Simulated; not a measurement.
Timings for CH5LiOSi: PBE, CCSD(T) and more

CH5LiOSi has 9 atoms, and is taken here as neutral and with spin multiplicity 1. A run at the CCSD(T)/def2-TZVPP level (193 basis functions) took 55 s, on 2 threads of an Arm Neoverse V2. Every run below took under a minute.

Neighbour distances include: Li–Si 2.49 Å, C–O 1.13 Å, Li–O 2.05 Å, Si–H 1.49 to 1.58 Å. Single points, computed with an electronic-structure code. Settings: def2-TZVPP (193 functions). Each run used 2 threads of an Arm Neoverse V2.

Method     Energy (hartree)  Correlation energy (hartree)  HOMO–LUMO gap (eV)  Wall time  Notes
PBE-D4     −413.02770        –                             –                   2.7 s
r²SCAN-D4  −413.24169        –                             –                   4.1 s
B3LYP-D4   −413.38809        –                             –                   2.5 s
PBE0-D4    −413.06362        –                             3.31                2.4 s
ωB97M-V    −413.26385        –                             –                   9.5 s
CCSD(T)    −412.66738        −0.63286                      –                   55 s       7 frozen orbitals

On like hardware and at like settings, r²SCAN-D4 took about 1.5 times as long as PBE-D4, ωB97M-V about 3.5 times and CCSD(T) about 20 times.

The CCSD(T) run was launched with:
    dft run in.yaml --threads 2 --pin off --events-out ev --progress --plain --max-ram 4352MiB

Times are wall-clock times, each measured once on a host shared with other jobs, which makes it rough. The times of the program are those of a development build of December 2026. Unless noted, its times include a search for a lower state from other starts. Results belong to these settings; their convergence is not shown here.
